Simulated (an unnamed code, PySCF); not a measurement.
# C3H10BNO2: results and run times by method

C3H10BNO2 (SMILES CN(C)CB(O)O) has 17 atoms, and is taken here as neutral and with spin multiplicity 1. An NMR calculation at the PBE0/pcSseg-1 level (169 basis functions) finished in PySCF, on 1 thread of an Arm Neoverse V2.

Neighbour distances include: C–N 1.45 to 1.46 Å, B–O 1.35 to 1.36 Å, B–C 1.61 Å, O–H 0.96 Å. Single points, computed with the unnamed code. Each run used 4 threads of an Arm Neoverse V1.

| Method | Basis | Energy (hartree) | Wall time | Notes |
| --- | --- | --- | --- | --- |
| r²SCAN-D4 | def2-SVP (148 functions) | −350.03497 | 1.8 s | no search from other starts |
| HF | STO-3G (45 functions) | −343.94847 | 0.20 s |  |

No cost ratio is given, since the runs differ in settings.

Another geometry was used too. Neighbour distances include: C–N 1.45 to 1.46 Å, B–O 1.34 to 1.37 Å, B–C 1.61 Å, O–H 0.96 Å. NMR calculation with field gradients, run with PySCF 2.14.0 (with in-house routines). Settings: pcSseg-1 (169 functions); density fitting; PBE0. Result: mean C shielding 137.4 ppm, mean H shielding 29.21 ppm, HOMO–LUMO gap 6.99 eV.

The r²SCAN-D4/def2-SVP run was launched with `dft run input.yaml --threads 4 --pin off --max-ram 7830MiB --events-out events.jsonl --progress --plain --runs-dir runs`.

Times are wall-clock times, each measured once on a shared host, where other jobs can slow it. The times of the unnamed code are those of a development build of December 2026. Unless noted, its times include a search for a lower state from other starts. Results belong to these settings; their convergence is not shown here.
